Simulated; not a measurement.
# How long does CCSD(T) take for AlSnH5S?

AlSnH5S (SMILES [AlH2][S][SnH3]) has 8 atoms, and is taken here as neutral and with spin multiplicity 1. A run at the CCSD(T)/def2-TZVPP level (204 basis functions) finished in 96 s, on 2 threads of an Arm Neoverse V1. Every run below took under five minutes.

Neighbour distances: Sn–S 2.41 Å, Al–S 2.17 Å, Sn–H 1.70 Å, Al–H 1.58 to 1.59 Å. Single points, computed with an electronic-structure code. Settings: core potential. Each run used 2 threads of an Arm Neoverse V1.

| Method | Basis | Energy (hartree) | Correlation energy (hartree) | HOMO–LUMO gap (eV) | Dipole (D) | Wall time | Notes |
| --- | --- | --- | --- | --- | --- | --- | --- |
| LDA | def2-TZVPP (204 functions) | −855.16475 | – | 4.18 | – | 1.7 s |  |
| BLYP-D4 | def2-TZVPP (204 functions) | −857.92517 | – | 4.26 | – | 2.8 s |  |
| B97M-V | def2-TZVPP (204 functions) | −857.83420 | – | 4.80 | – | 14 s |  |
| r²SCAN-D4 | def2-TZVPP (204 functions) | −858.00403 | – | 4.88 | 1.35 | 7.5 s | also forces |
| HSE06-D4 | def2-TZVPP (204 functions) | −857.71467 | – | 5.42 | – | 4.5 s |  |
| LC-ωPBE | def2-TZVPP (204 functions) | −857.81958 | – | 10.79 | – | 3.6 s |  |
| PBE0-D4 | def2-TZVPP (204 functions) | −857.73084 | – | 6.18 | – | 4.5 s |  |
| B2PLYP | def2-TZVPP (204 functions) | −857.51775 | – | – | – | 7.0 s | 14 frozen orbitals |
| MP2 | def2-QZVPP (372 functions) | −856.61835 | −0.82704 | – | – | 20 s | 14 frozen orbitals |
| RPA@PBE | def2-TZVPP (204 functions) | −856.70230 | −0.98306 | – | – | 7.0 s | 14 frozen orbitals |
| CCSD(T) | def2-TZVPP (204 functions) | −856.42341 | −0.65236 | – | – | 96 s | 14 frozen orbitals |

With matching settings and hardware, B2PLYP/def2-TZVPP took about 4.1 times as long as LDA/def2-TZVPP, RPA@PBE/def2-TZVPP about 4.1 times and CCSD(T)/def2-TZVPP about 56 times. No ratio to LDA/def2-TZVPP is drawn for r²SCAN-D4/def2-TZVPP or MP2/def2-QZVPP, since the runs differ in settings.

Neighbour distances at the start: Sn–S 2.46 Å, Al–S 2.19 Å, Sn–H 1.72 to 1.73 Å, Al–H 1.59 to 1.60 Å. Geometry optimisations, computed with an electronic-structure code. Settings: def2-TZVP (154 functions); core potential.

| Method | Energy (hartree) | Dipole (D) | Wall time | Hardware |
| --- | --- | --- | --- | --- |
| r²SCAN-D4 | −858.00270 | 1.39 | 2.4 min | 1 thread, Arm Neoverse V2 |
| PBE0-D4 | −857.72995 | 1.36 | 62 s | 2 threads, Arm Neoverse V1 |

No ratio is drawn from the two times, since the runs differ in hardware and settings.

The CCSD(T)/def2-TZVPP run was launched with `dft run in.yaml --threads 2 --pin off --events-out ev --progress --plain --max-ram 4352MiB`.

Each time is the wall time of a single run on a shared host, where other jobs can slow it. The program was a development build of December 2026, and later builds may differ in speed. Unless noted, its times include a search for a lower state from other starts. The results hold for the settings shown, and need not be converged.
